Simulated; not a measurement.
# CH4BSe: results and run times by method

CH4BSe has 7 atoms, and is taken here with a charge of +1 and with spin multiplicity 1. A run at the CCSD(T)/def2-TZVPP level (166 basis functions) finished in 20 s, on 2 threads of an Intel Xeon.

Neighbour distances include: C–Se 2.03 Å, B–Se 1.79 Å, B–C 1.96 Å, C–H 1.09 to 1.13 Å. Single points, run with an electronic-structure code. Settings: def2-TZVPP (166 functions). Hardware for each run: 2 threads of an Intel Xeon.

| Method | Energy (hartree) | Correlation energy (hartree) | HOMO–LUMO gap (eV) | Wall time | Notes |
| --- | --- | --- | --- | --- | --- |
| PBE-D4 | −2466.15627 | – | – | 1.4 s |  |
| r²SCAN-D4 | −2466.55683 | – | – | 2.5 s |  |
| B3LYP-D4 | −2466.65753 | – | – | 2.3 s |  |
| PBE0-D4 | −2466.24278 | – | 6.30 | 2.3 s |  |
| ωB97M-V | −2466.43472 | – | – | 5.5 s |  |
| CCSD(T) | −2465.01858 | −0.58372 | – | 20 s | 11 frozen orbitals |

At the same numerical settings on the same kind of machine, r²SCAN-D4 took about 1.9 times as long as PBE-D4, ωB97M-V about 4.1 times and CCSD(T) about 14 times.

The CCSD(T) run was launched with `dft run in.yaml --threads 2 --pin off --events-out ev --progress --plain --max-ram 4352MiB`.

Times are wall-clock times, each measured once on a host shared with other jobs, which makes it rough. The program was a development build of December 2026, and later builds may differ in speed. Unless noted, its times include a search for a lower state from other starts. The results hold for the settings shown, and need not be converged.
